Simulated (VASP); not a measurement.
# How long does r²SCAN take for EuOs3?

The system is a crystal of composition EuOs3. A run at the r²SCAN level (4 atoms, 8×8×8 k mesh) finished in 11 min in VASP, with 1 MPI rank on an AMD EPYC 9R45 (Zen 5).

Cell: 4 atoms, space group Pm-3m, edges of 4.063 Å, angles of 90°, 16.77 Å³ per atom. Single points with populations, run with VASP 6.6.1. Settings: plane waves to 520 eV with PAW (Eu, Os); an 8×8×8 k mesh; spin-polarised.
- PBE: 4.6 min with 1 MPI rank on an Intel Xeon; no gap, pressure 0.4 GPa, net moment 5.40 μB
- r²SCAN (also fields on a grid): 11 min with 1 MPI rank on an AMD EPYC 9R45 (Zen 5); no gap, pressure −1.9 GPa, net moment 4.93 μB

No cost ratio is given, since the runs differ in hardware and settings. The time of r²SCAN includes a first step with PBE, which took 2.2 min.

Each step of the r²SCAN run was launched with `mpirun -np 1 vasp_std > vasp.out`.

Times are wall-clock times, each measured once on a host shared with other jobs, which makes it rough. The results hold for the settings shown, and need not be converged.
